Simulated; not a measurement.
# How long does CCSD(T) take for C5H5ClF2?

C5H5ClF2 (SMILES C=CC(=C)C(F)(F)Cl) has 13 atoms, and is taken here as neutral and with spin multiplicity 1. A run at the CCSD(T)/def2-SVP level (141 basis functions) needed 34 s, on 4 threads of an Arm Neoverse V2. Every run below took under a minute.

Neighbour distances: C–Cl 1.82 Å, C–F 1.35 to 1.36 Å, C–C 1.35 to 1.52 Å, C–H 1.10 Å. Single points, run with an electronic-structure code. Each run used 4 threads of an Arm Neoverse V2.
- MP2 (def2-TZVPP, 329 functions; 12 frozen orbitals): 9.9 s; energy −852.23670 hartree, correlation energy −1.48828 hartree
- CCSD(T) (def2-SVP, 141 functions; 12 frozen orbitals): 34 s; energy −851.38814 hartree, correlation energy −1.26024 hartree

No cost ratio is given, since the runs differ in settings.

Another geometry was used too. Neighbour distances: C–Cl 1.79 Å, C–F 1.35 Å, C–C 1.33 to 1.51 Å, C–H 1.07 to 1.08 Å. Single point, computed with an electronic-structure code. Settings: def2-SVP (141 functions); no search from other starts. r²SCAN-D4 took 1.7 s on 4 threads of an Arm Neoverse V2. Result: energy −852.71417 hartree.

The CCSD(T)/def2-SVP run was launched with `dft run input.yaml --threads 4 --pin off --max-ram 7830MiB --events-out events.jsonl --progress --plain --runs-dir runs`.

Each time is the wall time of a single run on a host shared with other jobs, which makes it rough. The times of the program are those of a development build of December 2026. Unless noted, its times include a search for a lower state from other starts. The results hold for the settings shown, and need not be converged.
